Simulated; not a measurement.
# How long does r²SCAN take for SnSi2H3O?

SnSi2H3O (SMILES [Si]#[Sn][O][SiH3]) has 7 atoms, and is taken here as neutral and with spin multiplicity 2. A run at the r²SCAN-D4/def2-SVP level (91 basis functions) took 5.1 s, on 2 threads of an Intel Xeon Platinum 8259CL (Cascade Lake). Every run below took under a minute.

Neighbour distances: Sn–Si 2.54 Å, Sn–O 2.10 Å, Si–O 1.59 Å, Si–H 1.46 to 1.47 Å. Single points, computed with an electronic-structure code. Settings: unrestricted. Hardware for each run: 2 threads of an Intel Xeon Platinum 8259CL (Cascade Lake).
- r²SCAN-D4 (def2-SVP, 91 functions; no search from other starts; core potential): 5.1 s; energy −870.01796 hartree
- HF (STO-3G, 53 functions): 11 s; energy −6609.97286 hartree

No cost ratio is given, since the runs differ in settings. ⟨S²⟩ of the unrestricted determinant reaches 1.09, against 0.75 for a pure spin state.

The r²SCAN-D4/def2-SVP run was launched with `dft run input.yaml --threads 2 --pin off --max-ram 4350MiB --events-out events.jsonl --progress --plain --runs-dir runs`.

Each time is the wall time of a single run on a host shared with other jobs, which makes it rough. The program was a development build of December 2026, and later builds may differ in speed. Unless noted, its times include a search for a lower state from other starts. The results hold for the settings shown, and need not be converged.
